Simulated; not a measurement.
# What r²SCAN and CCSD(T) cost for BSiF2

BSiF2 (SMILES [B]=[Si](F)F) has 4 atoms, and is taken here as neutral and with spin multiplicity 2. A run at the CCSD(T)/def2-SVP level (60 basis functions) finished in 18 s, on 1 thread of an Intel Xeon at 2.5 GHz (Skylake/Cascade Lake). Every run below took under a minute.

Neighbour distances: Si–F 1.62 Å, B–Si 2.11 Å. Single points, run with an electronic-structure code. Settings: unrestricted. Each run used 1 thread of an Intel Xeon at 2.5 GHz (Skylake/Cascade Lake).
- MP2 (def2-TZVPP, 135 functions; 8 frozen orbitals): 29 s; energy −513.20709 hartree, correlation energy −0.63378 hartree
- CCSD(T) (def2-SVP, 60 functions; 8 frozen orbitals): 18 s; energy −512.69508 hartree, correlation energy −0.52676 hartree

No ratio is drawn from the two times, since the runs differ in settings. ⟨S²⟩ of the unrestricted determinant reaches 1.31, against 0.75 for a pure spin state. The T1 diagnostic reaches 0.049, so coupled cluster is less dependable here than usual.

Another geometry was used too. Neighbour distances: Si–F 1.61 Å, B–Si 1.85 Å. Single point, computed with an electronic-structure code. Settings: def2-SVP (60 functions); unrestricted; no search from other starts. r²SCAN-D4 took 6.0 s on 1 thread of an Intel Xeon at 2.5 GHz (Skylake/Cascade Lake). Result: energy −513.54360 hartree.

⟨S²⟩ of the unrestricted determinant reaches 1.56, against 0.75 for a pure spin state.

The CCSD(T)/def2-SVP run was launched with `dft run input.yaml --threads 1 --pin off --max-ram 2610MiB --events-out events.jsonl --progress --plain --runs-dir runs`.

Each time is the wall time of a single run on a shared host, where other jobs can slow it. The program was a development build of December 2026, and later builds may differ in speed. Unless noted, its times include a search for a lower state from other starts. Results belong to these settings; their convergence is not shown here.
